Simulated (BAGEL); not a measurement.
# CHBCl2N at 3 levels of theory: results, times and hardware

CHBCl2N has 6 atoms, and is taken here with a charge of +1 and with spin multiplicity 1. A run at the B3LYP/def2-SVP level (83 basis functions) took 9.3 s in BAGEL, on 1 thread of an Arm Neoverse V2.

Neighbour distances: B–Cl 1.70 to 1.71 Å, C–N 1.22 Å, B–C 1.61 Å, C–H 1.10 Å. Single points, computed with BAGEL 1.2.2. Settings: def2-SVP (83 functions); density fitting with qzvpp-jkfit. Each run used 1 thread of an Arm Neoverse V2.
- HF: 2.5 s; energy −1035.88025 hartree, HOMO–LUMO gap 10.29 eV
- B3LYP: 9.3 s; energy −1038.01680 hartree, HOMO–LUMO gap 2.23 eV
- PBE0: 8.7 s; energy −1037.54019 hartree, HOMO–LUMO gap 2.71 eV

No ratio to HF is drawn for B3LYP or PBE0, because of a very short run.

The B3LYP run was launched with `BAGEL_NUM_THREADS=1 BAGEL input.json > input.out`.

Each time is the wall time of a single run on a shared host, where other jobs can slow it. The results hold for the settings shown, and need not be converged.
